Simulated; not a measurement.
# How long does CCSD(T) take for C4H5FSSi?

C4H5FSSi (SMILES Fc1ccsc1[SiH3]) has 12 atoms, and is taken here as neutral and with spin multiplicity 1. A run at the CCSD(T)/def2-SVP level (131 basis functions) finished in 49 s, on 2 threads of an Intel Xeon at 2.5 GHz (Skylake/Cascade Lake). Every run below took under a minute.

Neighbour distances include: C–S 1.73 to 1.74 Å, Si–C 1.87 Å, C–F 1.34 Å, C–C 1.37 to 1.42 Å. Single points, computed with an electronic-structure code. Each run used 2 threads of an Intel Xeon at 2.5 GHz (Skylake/Cascade Lake).
- MP2 (def2-TZVPP, 309 functions; 15 frozen orbitals): 45 s; energy −941.55634 hartree, correlation energy −1.17494 hartree
- CCSD(T) (def2-SVP, 131 functions; 15 frozen orbitals): 49 s; energy −940.86213 hartree, correlation energy −1.02004 hartree

No ratio is drawn from the two times, since the runs differ in settings.

Another geometry was used too. Neighbour distances include: C–S 1.72 to 1.73 Å, Si–C 1.88 Å, C–F 1.35 Å, C–C 1.36 to 1.41 Å. Single point, run with an electronic-structure code. Settings: def2-SVP (131 functions); no search from other starts. r²SCAN-D4 took 7.0 s on 2 threads of an Intel Xeon at 2.5 GHz (Skylake/Cascade Lake). Result: energy −942.34967 hartree, HOMO–LUMO gap 4.60 eV.

The CCSD(T)/def2-SVP run was launched with `dft run input.yaml --threads 2 --pin off --max-ram 5220MiB --events-out events.jsonl --progress --plain --runs-dir runs`.

Times are wall-clock times, each measured once on a shared host, where other jobs can slow it. The times of the program are those of a development build of December 2026. Unless noted, its times include a search for a lower state from other starts. The results hold for the settings shown, and need not be converged.
